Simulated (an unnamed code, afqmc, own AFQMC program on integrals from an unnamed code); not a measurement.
# Timings for Ge2H4: PBE, CCSDT(Q) and more

Ge2H4 has 6 atoms, and is taken here with a charge of +1 and with spin multiplicity 2. A run at the CCSDT(Q)/cc-pVDZ level (74 basis functions) finished in 61 s in the unnamed code, on 1 thread of an Arm Neoverse V1.

Neighbour distances: Ge–Ge 2.27 Å, Ge–H 1.54 Å. Single points, run with the unnamed code.

| Method | Basis | Energy (hartree) | Correlation energy (hartree) | Wall time | Hardware | Notes |
| --- | --- | --- | --- | --- | --- | --- |
| PBE | cc-pVDZ (74 functions) | −4155.35949 | – | 2.9 s | 1 thread, Arm Neoverse V1 | unrestricted |
| r²SCAN | cc-pVDZ (74 functions) | −4155.97245 | – | 7.5 s | 1 thread, Arm Neoverse V1 | unrestricted |
| HF | cc-pVDZ (74 functions) | −4152.68263 | – | 2.3 s | 1 thread, Arm Neoverse V1 | unrestricted |
| HSE06 | cc-pVDZ (74 functions) | −4155.47333 | – | 5.5 s | 1 thread, Arm Neoverse V1 | unrestricted |
| PBE0 | cc-pVDZ (74 functions) | −4155.47246 | – | 4.7 s | 1 thread, Arm Neoverse V1 | unrestricted |
| ωB97M-V | cc-pVDZ (74 functions) | −4155.74978 | – | 17 s | 1 thread, Arm Neoverse V1 | unrestricted |
| B2PLYP | cc-pVDZ (74 functions) | −4155.15283 | – | 4.9 s | 1 thread, Arm Neoverse V1 | 28 frozen orbitals; unrestricted |
| RPA@PBE | cc-pVDZ (74 functions) | −4152.98402 | −0.34304 | 4.0 s | 1 thread, Arm Neoverse V1 | 28 frozen orbitals; unrestricted |
| SC-NEVPT2(9,9) | cc-pVDZ (74 functions) | −4152.84130 | – | 15 s | 1 thread, Arm Neoverse V1 | frozen core; restricted open-shell |
| CCSD(T) | cc-pVDZ (74 functions) | −4152.88338 | −0.20074 | 6.5 s | 1 thread, Arm Neoverse V1 | 28 frozen orbitals; unrestricted |
| CCSD(T) | def2-TZVPP (152 functions) | −4152.98939 | −0.23913 | 2.7 s | 1 × NVIDIA H100 + 1 thread, AMD EPYC 7R13 (Zen 3) | 28 frozen orbitals; unrestricted |
| CCSDT(Q) | cc-pVDZ (74 functions) | −4152.88481 | −0.20217 | 61 s | 1 thread, Arm Neoverse V1 | 28 frozen orbitals; unrestricted |

No ratio to PBE/cc-pVDZ is drawn for the higher levels, because of different hardware or settings or searches for a lower state. CCSDT(Q)/cc-pVDZ lies 1.43 millihartree below CCSD(T)/cc-pVDZ. A busy host probably lengthened the run of CCSD(T)/def2-TZVPP.

The geometry is the same as above. Single point, run with afqmc (an in-house AFQMC program). Settings: cc-pVTZ (142 functions); unrestricted; 11 correlated electrons; integrals made beforehand; AFQMC/HF (phaseless, with the HF trial state; statistical error 0.98 millihartree) on one NVIDIA H100 GPU and 2 threads of an AMD EPYC 7R13 (Zen 3). Result: energy −4153.06887 hartree.

The CCSDT(Q)/cc-pVDZ run was launched with `dft run in.yaml --threads 1 --pin off --events-out ev --progress --plain --max-ram 2393MiB`.

Each time is the wall time of a single run on a shared host, where other jobs can slow it. Other jobs may have used the GPU too. The times of the unnamed code are those of a development build of December 2026. Unless noted, its times include a search for a lower state from other starts. The results hold for the settings shown, and need not be converged.
